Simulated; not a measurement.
# How long does CCSD(T) take for C3H7Li?

C3H7Li has 11 atoms, and is taken here as neutral and with spin multiplicity 1. A run at the CCSD(T)/def2-TZVPP level (210 basis functions) needed 54 s, on 2 threads of an AMD EPYC 7B13 (Zen 3). Every run below took under a minute.

Neighbour distances: C–C 1.53 Å, Li–C 1.98 Å, C–H 1.09 to 1.10 Å. Single points, run with an electronic-structure code. Settings: def2-TZVPP (210 functions). Hardware for each run: 2 threads of an AMD EPYC 7B13 (Zen 3).

| Method | Energy (hartree) | Correlation energy (hartree) | HOMO–LUMO gap (eV) | Wall time | Notes |
| --- | --- | --- | --- | --- | --- |
| PBE-D4 | −125.86586 | – | – | 1.9 s |  |
| r²SCAN-D4 | −125.97460 | – | – | 3.5 s |  |
| B3LYP-D4 | −126.08556 | – | – | 2.5 s |  |
| PBE0-D4 | −125.89217 | – | 3.59 | 2.5 s |  |
| ωB97M-V | −125.97421 | – | – | 8.0 s |  |
| CCSD(T) | −125.77507 | −0.64941 | – | 54 s | 3 frozen orbitals |

At the same numerical settings on the same kind of machine, r²SCAN-D4 took about 1.8 times as long as PBE-D4, ωB97M-V about 4.2 times and CCSD(T) about 28 times.

The CCSD(T) run was launched with `dft run in.yaml --threads 2 --pin off --events-out ev --progress --plain --max-ram 4352MiB`.

Each time is the wall time of a single run on a shared host, where other jobs can slow it. The program was a development build of December 2026, and later builds may differ in speed. Unless noted, its times include a search for a lower state from other starts. The results hold for the settings shown, and need not be converged.
